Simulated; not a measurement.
# How long does CCSD(T) take for C5H9F2?

C5H9F2 (SMILES C[C+](CF)C(C)F) has 16 atoms, and is taken here with a charge of +1 and with spin multiplicity 1. A run at the CCSD(T)/def2-SVP level (143 basis functions) needed 34 s, on 4 threads of an Arm Neoverse V1. Every run below took under a minute.

Neighbour distances: C–F 1.35 to 1.36 Å, C–C 1.45 to 1.55 Å, C–H 1.10 to 1.11 Å. Single points, run with an electronic-structure code. Each run used 4 threads of an Arm Neoverse V1.
- MP2 (def2-TZVPP, 343 functions; 7 frozen orbitals): 8.7 s; energy −394.62948 hartree, correlation energy −1.31263 hartree
- CCSD(T) (def2-SVP, 143 functions; 7 frozen orbitals): 34 s; energy −393.98640 hartree, correlation energy −1.13607 hartree

No cost ratio is given, since the runs differ in settings.

Another geometry was used too. Neighbour distances: C–F 1.35 to 1.36 Å, C–C 1.44 to 1.55 Å, C–H 1.08 to 1.11 Å. Single point, run with an electronic-structure code. Settings: def2-SVP (143 functions); no search from other starts. r²SCAN-D4 took 1.9 s on 4 threads of an Arm Neoverse V1. Result: energy −394.80650 hartree.

The CCSD(T)/def2-SVP run was launched with `dft run input.yaml --threads 4 --pin off --max-ram 7830MiB --events-out events.jsonl --progress --plain --runs-dir runs`.

Each time is the wall time of a single run on a host shared with other jobs, which makes it rough. The times of the program are those of a development build of December 2026. Unless noted, its times include a search for a lower state from other starts. The results hold for the settings shown, and need not be converged.
